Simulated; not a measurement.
How long does PBE0 take for ZrH2Se2Cl2?

ZrH2Se2Cl2 (SMILES [Cl][Zr]([Cl])([SeH])[SeH]) has 7 atoms, and is taken here as neutral and with spin multiplicity 3, which need not be its ground state. A run at the PBE0/def2-SVPD level (186 basis functions) took 96 s, on 2 threads of an Arm Neoverse V1.

Neighbour distances: Zr–Se 2.54 to 2.55 Å, Zr–Cl 2.33 Å, Se–H 1.48 Å. Single point, computed with an electronic-structure code. Settings: def2-SVPD (186 functions); unrestricted; core potential. PBE0 took 96 s on 2 threads of an Arm Neoverse V1. Result: energy −5770.15248 hartree.

Another geometry was used too. Neighbour distances: Zr–Se 2.51 Å, Zr–Cl 2.25 Å, Se–H 1.44 Å. Single point, computed with an electronic-structure code. Settings: def2-SVP (141 functions); unrestricted; no search from other starts; core potential. r²SCAN-D4 took 13 s on 2 threads of an Arm Neoverse V1. Result: energy −5770.99267 hartree.

The PBE0/def2-SVPD run was launched with:
    dft run input.yaml --threads 2 --pin off --max-ram 6090MiB --events-out events.jsonl --progress --plain --runs-dir runs

Each time is the wall time of a single run on a host shared with other jobs, which makes it rough. The times of the program are those of a development build of December 2026. Unless noted, its times include a search for a lower state from other starts. The results hold for the settings shown, and need not be converged.
